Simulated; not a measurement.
# How long does PBE0 take for TiN3H7O?

TiN3H7O has 12 atoms, and is taken here as neutral and with spin multiplicity 3, which need not be its ground state. A run at the PBE0/def2-SVPD level (173 basis functions) took 15 s, on 2 threads of an AMD EPYC 9B45 (Zen 5). Every run below took under a minute.

Neighbour distances: Ti–O 1.79 Å, Ti–N 1.88 Å, O–H 0.96 Å, N–H 1.02 Å. Single point, run with an electronic-structure code. Settings: def2-SVPD (173 functions); unrestricted. PBE0 took 15 s on 2 threads of an AMD EPYC 9B45 (Zen 5). Result: energy −1092.42663 hartree.

Another geometry was used too. Neighbour distances: Ti–O 1.75 Å, Ti–N 1.86 to 1.88 Å, O–H 0.96 Å, N–H 1.02 Å. Single point, computed with an electronic-structure code. Settings: def2-SVP (122 functions); unrestricted; no search from other starts. r²SCAN-D4 took 3.3 s on 2 threads of an AMD EPYC 9B45 (Zen 5). Result: energy −1092.70751 hartree.

The PBE0/def2-SVPD run was launched with `dft run input.yaml --threads 2 --pin off --max-ram 5220MiB --events-out events.jsonl --progress --plain --runs-dir runs`.

Times are wall-clock times, each measured once on a shared host, where other jobs can slow it. The times of the program are those of a development build of December 2026. Unless noted, its times include a search for a lower state from other starts. Results belong to these settings; their convergence is not shown here.
